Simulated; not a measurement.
# Hf31ZnHO64: results and run times by method

The system is a supercell of composition Hf31ZnHO64 with a charge of −1 per cell. A run at the HSE06 level (97 atoms, 1×1×1 k mesh) finished in 17 s, on one NVIDIA H100 GPU and 4 threads of an AMD EPYC 7R13 (Zen 3), building on an earlier run. Every run below took under a minute.

Cell: 97 atoms, edges of 10.323, 10.425 and 10.705 Å, angles of 90°, 99.7° and 90°, 11.71 Å³ per atom. Single points with forces, run with an electronic-structure code. Settings: a 1×1×1 k mesh; no spin polarisation. Each run used one NVIDIA H100 GPU and 4 threads of an AMD EPYC 7R13 (Zen 3).
- PBE (plane waves to 420 eV with PAW (an earlier set); started from an earlier run): 2.3 s; gap 4.01 eV, largest force 0.011 eV/Å
- r²SCAN (plane waves to 500 eV with PAW (an earlier set)): 3.6 s; gap 4.50 eV, largest force 0.414 eV/Å
- HSE06 (plane waves to 420 eV with PAW (an earlier set); started from an earlier run; also populations and analysis of states): 17 s; gap 5.63 eV, largest force 0.554 eV/Å

No ratio to PBE is drawn for r²SCAN or HSE06, since the runs differ in settings. The gap is 1.62 eV wider with HSE06 than with PBE.

Each time is the wall time of a single run on a shared host, where other jobs can slow it. Other jobs may have used the GPU too. The program was a development build of December 2026, and later builds may differ in speed. Gaps lie between the cell's highest filled and lowest empty level on the k mesh. Results belong to these settings; their convergence is not shown here.
